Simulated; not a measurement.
C4H16F2MnN4 at 8 levels of theory: results, times and hardware

C4H16F2MnN4 has 27 atoms, and is taken here as neutral and with spin multiplicity 4, which need not be its ground state. A run at the RPA@PBE/def2-TZVP level (451 basis functions) needed 23 s, on one NVIDIA H100 GPU and 2 threads of an AMD EPYC 7R13 (Zen 3), building on an earlier run. Every run below took under a minute.

Neighbour distances include: Mn–F 1.88 Å, Mn–N 2.23 to 2.34 Å, C–N 1.46 Å, C–C 1.52 Å. Single points, run with an electronic-structure code. Settings: unrestricted; no search from other starts. Hardware for each run: one NVIDIA H100 GPU and 2 threads of an AMD EPYC 7R13 (Zen 3).

Method     Basis                      Energy (hartree)  Correlation energy (hartree)  Wall time  Notes
PBE-D4     def2-TZVP (451 functions)  −1731.23069       –                             18 s       density fitting; started from an earlier run
revPBE-D4  def2-TZVP (451 functions)  −1731.89298       –                             20 s       density fitting; started from an earlier run
r²SCAN-D4  def2-TZVP (451 functions)  −1731.80602       –                             19 s       density fitting; started from an earlier run
HF         STO-3G (84 functions)      −1707.53648       –                             16 s
PBE0-D4    def2-TZVP (451 functions)  −1731.28004       –                             18 s       density fitting; started from an earlier run
PBE-QIDH   def2-TZVP (451 functions)  −1731.00952       –                             22 s       15 frozen orbitals; density fitting; started from an earlier run
MP2        def2-TZVP (451 functions)  −1730.03500       −2.44510                      21 s       15 frozen orbitals; started from an earlier run
RPA@PBE    def2-TZVP (451 functions)  −1731.28837       −3.92434                      23 s       15 frozen orbitals; started from an earlier run

No ratio to PBE-D4/def2-TZVP is drawn for the higher levels, because of different settings or a start from an earlier run. ⟨S²⟩ of the unrestricted determinant reaches 4.73, against 3.75 for a pure spin state. A busy host probably lengthened these runs.

The RPA@PBE/def2-TZVP run was launched with:
    dft run in.yaml --threads 2 --pin off --events-out ev --progress --plain --max-ram 32768MiB --backend cuda --devices 0, --max-vram 18GiB

Each time is the wall time of a single run on a shared host, where other jobs can slow it. Other jobs may have used the GPU too. The times of the program are those of a development build of December 2026. Results belong to these settings; their convergence is not shown here.
